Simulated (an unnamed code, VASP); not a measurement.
# LaRh: results and run times by method

The system is a crystal of composition LaRh. A relaxation of cell and atoms at the r²SCAN+rVV10 level (2 atoms, 6×6×6 k mesh) took 7.1 min in VASP, with 1 MPI rank on an Intel Xeon.

Starting cell: 2 atoms, space group F-43m, edges of 4.419 Å, angles of 60°, 30.50 Å³ per atom. Relaxation of cell and atoms, run with VASP 6.6.1. Settings: plane waves to 550 eV with PAW (La, Rh_pv); a 6×6×6 k mesh; no spin polarisation. r²SCAN+rVV10 took 7.1 min with 1 MPI rank on an Intel Xeon. Result: relaxed volume 31.28 Å³/atom.

The time of r²SCAN+rVV10 includes a first relaxation with PBE, which took 47 s.

Starting cell: 16 atoms, space group P1, edges of 8.875, 8.723 and 8.915 Å, angles of 60°, 60.2° and 60.8°, 30.72 Å³ per atom. Relaxation of cell and atoms, computed with the unnamed code. Further output: fields on a grid. Settings: plane waves to 420 eV with PAW; a 4×4×4 k mesh; no spin polarisation; PBEsol. Result: relaxed volume 22.59 Å³/atom, no gap.

Each step of the r²SCAN+rVV10 run was launched with `mpirun -np 1 vasp_std > vasp.out`.

Each time is the wall time of a single run on a shared host, where other jobs can slow it. The unnamed code was a development build of December 2026. Results belong to these settings; their convergence is not shown here.
